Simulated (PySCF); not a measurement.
# The cost of calculations on CHNO

The system is CHNO in a periodic box. A run at the G₀W₀@PBE0 level (4 atoms, 1×1×1 k mesh) needed 8.2 s in PySCF, on 2 threads of an Intel Xeon at 2.7 GHz, building on an earlier run. Every run below took under ten seconds.

Cell: 4 atoms, edges of 12.000, 11.000 and 10.000 Å, angles of 90°. Single points, run with PySCF 2.14.0. Settings: Gaussian basis def2-svp (all-electron); a 1×1×1 k mesh; no spin polarisation; integrals read from an earlier run. Each one ran with 2 threads of an Intel Xeon at 2.7 GHz.
- RPA@PBE (3 frozen bands; time includes a second solve with a finite-size correction): 9.7 s; correlation energy −4.679 eV/atom
- G₀W₀@PBE0 (3 frozen bands): 8.2 s; gap 14.51 eV

No ratio is drawn from the two times, because of a start from an earlier run. The 14.51 eV of G₀W₀@PBE0 is a quasiparticle gap; its starting point has 9.13 eV.

The G₀W₀@PBE0 run was launched with `OMP_NUM_THREADS=2 python -u run.py > log`.

Times are wall-clock times, each measured once on a shared host, where other jobs can slow it. Gaps lie between the cell's highest filled and lowest empty level on the k mesh. Results belong to these settings; their convergence is not shown here.
